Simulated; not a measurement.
# Timings for C2H6Br2GaN: PBE, CCSD(T) and more

C2H6Br2GaN has 12 atoms, and is taken here with a charge of +1 and with spin multiplicity 2. A run at the CCSD(T)/def2-TZVPP level (321 basis functions) needed 5.1 min, on one NVIDIA H100 GPU and 2 threads of an AMD EPYC 7R13 (Zen 3). Every run below took under ten minutes.

Neighbour distances: Ga–Br 2.27 Å, Ga–N 1.80 Å, C–N 1.44 Å, C–H 1.09 to 1.10 Å. Single points, computed with an electronic-structure code. Settings: unrestricted. Hardware for each run: one NVIDIA H100 GPU and 2 threads of an AMD EPYC 7R13 (Zen 3).

| Method | Basis | Energy (hartree) | Correlation energy (hartree) | Wall time | Notes |
| --- | --- | --- | --- | --- | --- |
| PBE-D4 | def2-TZVPP (321 functions) | −7206.38041 | – | 10 s |  |
| r²SCAN-D4 | def2-TZVPP (321 functions) | −7207.49828 | – | 11 s |  |
| B3LYP-D4 | def2-TZVPP (321 functions) | −7207.73545 | – | 13 s |  |
| PBE0-D4 | def2-TZVPP (321 functions) | −7206.61124 | – | 7.0 s |  |
| ωB97M-V | def2-TZVPP (321 functions) | −7207.14751 | – | 16 s |  |
| B2PLYP | def2-TZVPP (321 functions) | −7206.35678 | – | 14 s | 30 frozen orbitals |
| MP2 | def2-QZVPP (618 functions) | −7204.00841 | −2.18955 | 20 s | 30 frozen orbitals |
| CCSD(T) | def2-TZVPP (321 functions) | −7203.03867 | −1.36472 | 5.1 min | 30 frozen orbitals |

No ratio to PBE-D4/def2-TZVPP is drawn for the higher levels, because of different settings or searches for a lower state.

The CCSD(T)/def2-TZVPP run was launched with `dft run in.yaml --threads 2 --pin off --events-out ev --progress --plain --max-ram 22528MiB --backend cuda --devices 0, --max-vram 18GiB`.

Each time is the wall time of a single run on a host shared with other jobs, which makes it rough. Other jobs may have used the GPU too. The times of the program are those of a development build of December 2026. Unless noted, its times include a search for a lower state from other starts. Results belong to these settings; their convergence is not shown here.
